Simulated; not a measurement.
# Timings for AlGeH4: PBE, CCSD(T) and more

AlGeH4 has 6 atoms, and is taken here as neutral and with spin multiplicity 2. A run at the CCSD(T)/def2-TZVPP level (146 basis functions) finished in 18 s, on 2 threads of an Intel Xeon Platinum 8488C (Sapphire Rapids). Every run below took under a minute.

Neighbour distances: Al–Ge 2.64 Å, Ge–H 1.60 to 1.69 Å, Al–H 1.60 to 1.82 Å. Single points, computed with an electronic-structure code. Settings: def2-TZVPP (146 functions); unrestricted. Each run used 2 threads of an Intel Xeon Platinum 8488C (Sapphire Rapids).
- PBE-D4: 3.6 s; energy −2321.32087 hartree
- r²SCAN-D4: 4.0 s; energy −2321.73850 hartree
- B3LYP-D4: 2.9 s; energy −2321.85653 hartree
- PBE0-D4: 3.1 s; energy −2321.39757 hartree
- ωB97M-V: 8.5 s; energy −2321.62098 hartree
- CCSD(T) (14 frozen orbitals): 18 s; energy −2319.92834 hartree, correlation energy −0.37637 hartree

No ratio to PBE-D4 is drawn for the higher levels, because of different settings or searches for a lower state.

The CCSD(T) run was launched with `dft run in.yaml --threads 2 --pin off --events-out ev --progress --plain --max-ram 4352MiB`.

Times are wall-clock times, each measured once on a host shared with other jobs, which makes it rough. The program was a development build of December 2026, and later builds may differ in speed. Unless noted, its times include a search for a lower state from other starts. Results belong to these settings; their convergence is not shown here.
